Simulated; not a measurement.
# The cost of calculations on GeN2H

GeN2H has 4 atoms, and is taken here as neutral and with spin multiplicity 2. A run at the CCSDT(Q)/cc-pVDZ level (60 basis functions) needed 94 s, on 1 thread of an Arm Neoverse V1.

Neighbour distances: Ge–N 2.06 Å, N–N 1.10 Å, Ge–H 1.59 Å. Single points, computed with an electronic-structure code. Settings: cc-pVDZ (60 functions); unrestricted. Hardware for each run: 1 thread of an Arm Neoverse V1.

| Method | Energy (hartree) | Correlation energy (hartree) | Wall time | Notes |
| --- | --- | --- | --- | --- |
| BLYP | −2187.09414 | – | 3.7 s |  |
| PBE | −2186.61532 | – | 1.9 s |  |
| B97M-V | −2186.63762 | – | 9.5 s |  |
| r²SCAN | −2186.97748 | – | 5.5 s |  |
| HF | −2184.80385 | – | 2.0 s |  |
| B3LYP | −2187.09443 | – | 2.9 s |  |
| PBE0 | −2186.65880 | – | 3.0 s |  |
| ωB97M-V | −2186.90305 | – | 14 s |  |
| B2PLYP | −2186.53332 | – | 3.5 s | 16 frozen orbitals |
| RPA@PBE | −2185.37193 | −0.61233 | 3.0 s | 16 frozen orbitals |
| CCSD(T) | −2185.22199 | −0.41814 | 10 s | 16 frozen orbitals |
| CCSDT(Q) | −2185.22482 | −0.42096 | 94 s | 16 frozen orbitals |

No ratio to PBE is drawn for the higher levels, because of searches for a lower state. CCSDT(Q) lies 2.83 millihartree below CCSD(T).

Another geometry was used too. Neighbour distances: Ge–N 2.07 Å, N–N 1.14 Å, Ge–H 1.58 Å. The geometry need not be a minimum. Single points, computed with an electronic-structure code. Each run used 1 thread of an Arm Neoverse V1.

| Method | Basis | Energy (hartree) | Wall time | Notes |
| --- | --- | --- | --- | --- |
| PBE | cc-pVDZ (60 functions) | −2186.61695 | 2.4 s | unrestricted |
| SC-NEVPT2(3,3) | STO-3G (29 functions) | −2159.91722 | 0.72 s | restricted open-shell |

No cost ratio is given, since the runs differ in settings.

The CCSDT(Q)/cc-pVDZ run was launched with `dft run in.yaml --threads 1 --pin off --events-out ev --progress --plain --max-ram 2393MiB`.

Each time is the wall time of a single run on a host shared with other jobs, which makes it rough. The program was a development build of December 2026, and later builds may differ in speed. Unless noted, its times include a search for a lower state from other starts. Results belong to these settings; their convergence is not shown here.
